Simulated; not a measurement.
# CH4AlB2Cl: results and run times by method

CH4AlB2Cl has 9 atoms, and is taken here as neutral and with spin multiplicity 3, which need not be its ground state. A run at the revPBE0-D3(BJ)-ATM/pcseg-2 level (214 basis functions) needed 7.0 s, on 2 threads of an Intel Xeon Platinum 8581C (Emerald Rapids).

Neighbour distances include: B–Cl 1.72 Å, Al–C 2.02 Å, Al–B 2.11 to 2.34 Å, B–C 1.50 Å. Single point, computed with an electronic-structure code. Settings: pcseg-2 (214 functions); unrestricted; scalar-relativistic. revPBE0-D3(BJ)-ATM took 7.0 s on 2 threads of an Intel Xeon Platinum 8581C (Emerald Rapids). Result: energy −794.37813 hartree.

Another geometry was used too. Neighbour distances include: B–Cl 1.52 Å, Al–C 1.95 Å, Al–B 2.18 to 2.25 Å, B–C 1.38 Å. The geometry need not be a minimum. Single point with forces, run with an electronic-structure code. Settings: def2-mTZVP (113 functions); unrestricted. SVWN5 took 1.5 s on 2 threads of an Intel Xeon Platinum 8581C (Emerald Rapids). Result: energy −789.23106 hartree, dipole 1.37 D.

The revPBE0-D3(BJ)-ATM/pcseg-2 run was launched with `dft run in.yaml --threads 2 --pin off --events-out ev --progress --plain --max-ram 4352MiB`.

Each time is the wall time of a single run on a host shared with other jobs, which makes it rough. The times of the program are those of a development build of December 2026. Unless noted, its times include a search for a lower state from other starts. Results belong to these settings; their convergence is not shown here.
